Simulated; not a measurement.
# H3SBr at 11 levels of theory: results, times and hardware

H3SBr (SMILES Br.S) has 5 atoms, and is taken here as neutral and with spin multiplicity 1. A run at the CCSD(T)/def2-TZVPPD level (159 basis functions) finished in 21 s, on 2 threads of an Arm Neoverse V2. Every run below took under a minute.

Neighbour distances: Br–H 1.44 Å, S–H 1.34 Å. No bond of normal length joins HBr and H2S, which come within 2.35 Å. Single points, computed with an electronic-structure code. Each run used 2 threads of an Arm Neoverse V2.

| Method | Basis | Energy (hartree) | Correlation energy (hartree) | HOMO–LUMO gap (eV) | Wall time | Notes |
| --- | --- | --- | --- | --- | --- | --- |
| BLYP-D4 | def2-TZVPPD (159 functions) | −2974.19268 | – | – | 1.4 s |  |
| PBE-D4 | def2-TZVPPD (159 functions) | −2973.60736 | – | – | 1.2 s |  |
| B97M-V | def2-TZVPPD (159 functions) | −2973.60390 | – | – | 6.0 s |  |
| r²SCAN-D4 | def2-TZVPPD (159 functions) | −2974.12365 | – | – | 2.7 s |  |
| HF | STO-3G (30 functions) | −2939.54345 | – | – | 0.10 s |  |
| B3LYP-D4 | def2-TZVPPD (159 functions) | −2974.22580 | – | – | 2.0 s |  |
| PBE0-D4 | def2-TZVPPD (159 functions) | −2973.73047 | – | 7.84 | 1.7 s |  |
| ωB97M-V | def2-TZVPPD (159 functions) | −2973.98911 | – | – | 5.5 s |  |
| B2PLYP | def2-TZVPPD (159 functions) | −2973.65551 | – | – | 2.8 s | 14 frozen orbitals |
| MP2 | def2-QZVPPD (276 functions) | −2972.59103 | −0.82117 | – | 6.5 s | 14 frozen orbitals |
| CCSD(T) | def2-TZVPPD (159 functions) | −2972.24861 | −0.53875 | – | 21 s | 14 frozen orbitals |

On like hardware and at like settings, ωB97M-V/def2-TZVPPD took about 4.6 times as long as PBE-D4/def2-TZVPPD, B2PLYP/def2-TZVPPD about 2.3 times and CCSD(T)/def2-TZVPPD about 18 times. No ratio to PBE-D4/def2-TZVPPD is drawn for MP2/def2-QZVPPD, since the runs differ in settings.

The CCSD(T)/def2-TZVPPD run was launched with `dft run in.yaml --threads 2 --pin off --events-out ev --progress --plain --max-ram 5222MiB`.

Times are wall-clock times, each measured once on a host shared with other jobs, which makes it rough. The program was a development build of December 2026, and later builds may differ in speed. Unless noted, its times include a search for a lower state from other starts. Results belong to these settings; their convergence is not shown here.
